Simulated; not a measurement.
# The cost of calculations on CH8BrNOSi2

CH8BrNOSi2 (SMILES CO[SiH2]N[SiH2]Br) has 14 atoms, and is taken here as neutral and with spin multiplicity 1. A run at the r²SCAN-D4/def2-SVP level (150 basis functions) took 7.8 s, on 2 threads of an Intel Xeon at 2.5 GHz (Skylake/Cascade Lake). Every run below took under ten seconds.

Neighbour distances include: Si–Br 2.21 Å, Si–O 1.62 Å, Si–N 1.72 Å, C–O 1.39 Å. Single points, computed with an electronic-structure code. Hardware for each run: 2 threads of an Intel Xeon at 2.5 GHz (Skylake/Cascade Lake).

| Method | Basis | Energy (hartree) | HOMO–LUMO gap (eV) | Wall time | Notes |
| --- | --- | --- | --- | --- | --- |
| r²SCAN-D4 | def2-SVP (150 functions) | −3325.37628 | 6.22 | 7.8 s | no search from other starts |
| HF | STO-3G (59 functions) | −3285.63143 | – | 1.3 s |  |

No ratio is drawn from the two times, since the runs differ in settings.

The r²SCAN-D4/def2-SVP run was launched with `dft run input.yaml --threads 2 --pin off --max-ram 5220MiB --events-out events.jsonl --progress --plain --runs-dir runs`.

Times are wall-clock times, each measured once on a shared host, where other jobs can slow it. The program was a development build of December 2026, and later builds may differ in speed. Unless noted, its times include a search for a lower state from other starts. The results hold for the settings shown, and need not be converged.
